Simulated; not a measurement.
# Timings for C3HCaF: HF and r²SCAN

C3HCaF has 6 atoms, and is taken here as neutral and with spin multiplicity 1. A run at the r²SCAN-D4/def2-SVP level (85 basis functions) took 1.4 s, on 1 thread of an Intel Xeon 6975P-C (Granite Rapids). Every run below took under ten seconds.

Neighbour distances: Ca–F 1.86 Å, Ca–C 2.20 Å, C–C 1.35 to 1.43 Å, C–H 1.07 Å. Single points, run with an electronic-structure code. Hardware for each run: 1 thread of an Intel Xeon 6975P-C (Granite Rapids).
- r²SCAN-D4 (def2-SVP, 85 functions; no search from other starts): 1.4 s; energy −891.86467 hartree
- HF (STO-3G, 34 functions): 0.16 s; energy −880.47339 hartree

No cost ratio is given, since the runs differ in settings.

The r²SCAN-D4/def2-SVP run was launched with `dft run input.yaml --threads 1 --pin off --max-ram 2610MiB --events-out events.jsonl --progress --plain --runs-dir runs`.

Times are wall-clock times, each measured once on a shared host, where other jobs can slow it. The program was a development build of December 2026, and later builds may differ in speed. Unless noted, its times include a search for a lower state from other starts. The results hold for the settings shown, and need not be converged.
